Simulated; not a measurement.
# The cost of calculations on C5H11BS

C5H11BS has 18 atoms, and is taken here as neutral and with spin multiplicity 1. A run at the CCSD(T)/def2-SVP level (157 basis functions) took 42 s, on 4 threads of an Arm Neoverse V1. Every run below took under a minute.

Neighbour distances include: C–S 1.83 to 1.87 Å, B–S 2.31 Å, C–C 1.47 to 1.50 Å, B–C 1.58 to 1.59 Å. Single points, computed with an electronic-structure code. Each one ran with 4 threads of an Arm Neoverse V1.
- MP2 (def2-TZVPP, 382 functions; 11 frozen orbitals): 12 s; energy −619.19516 hartree, correlation energy −1.15210 hartree
- CCSD(T) (def2-SVP, 157 functions; 11 frozen orbitals): 42 s; energy −618.71341 hartree, correlation energy −1.04561 hartree

No ratio is drawn from the two times, since the runs differ in settings.

The CCSD(T)/def2-SVP run was launched with `dft run input.yaml --threads 4 --pin off --max-ram 7830MiB --events-out events.jsonl --progress --plain --runs-dir runs`.

Times are wall-clock times, each measured once on a host shared with other jobs, which makes it rough. The program was a development build of December 2026, and later builds may differ in speed. Unless noted, its times include a search for a lower state from other starts. Results belong to these settings; their convergence is not shown here.
